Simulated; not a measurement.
# Timings for Ga2H2: PBE, PBE0 and more

Ga2H2 has 4 atoms, and is taken here as neutral and with spin multiplicity 1. A run at the PBE0-D4/def2-TZVP level (108 basis functions) finished in 0.80 s, on 4 threads of an Arm Neoverse V1. Every run below took under ten seconds.

Neighbour distances: Ga–Ga 2.57 Å, Ga–H 1.58 Å. Single points, run with an electronic-structure code. Hardware for each run: 4 threads of an Arm Neoverse V1.

| Method | Basis | Energy (hartree) | HOMO–LUMO gap (eV) | Wall time | Notes |
| --- | --- | --- | --- | --- | --- |
| PBE-D4 | def2-TZVP (108 functions) | −3850.26192 | 0.63 | 0.70 s | no search from other starts; started from an earlier run |
| r²SCAN-D4 | def2-TZVP (108 functions) | −3850.81541 | 0.90 | 1.4 s | no search from other starts; started from an earlier run |
| B3LYP-D4 | STO-3G (38 functions) | −3805.53242 | – | 1.2 s | no search from other starts; density fitting; also forces |
| PBE0-D4 | def2-TZVP (108 functions) | −3850.33376 | 2.05 | 0.80 s |  |

No ratio to PBE-D4/def2-TZVP is drawn for r²SCAN-D4/def2-TZVP, B3LYP-D4/STO-3G or PBE0-D4/def2-TZVP, because of different settings or a start from an earlier run.

The PBE0-D4/def2-TZVP run was launched with `dft run in.yaml --threads 4 --pin off --events-out ev --progress --plain --max-ram 3916MiB`.

Times are wall-clock times, each measured once on a host shared with other jobs, which makes it rough. The program was a development build of December 2026, and later builds may differ in speed. Unless noted, its times include a search for a lower state from other starts. The results hold for the settings shown, and need not be converged.
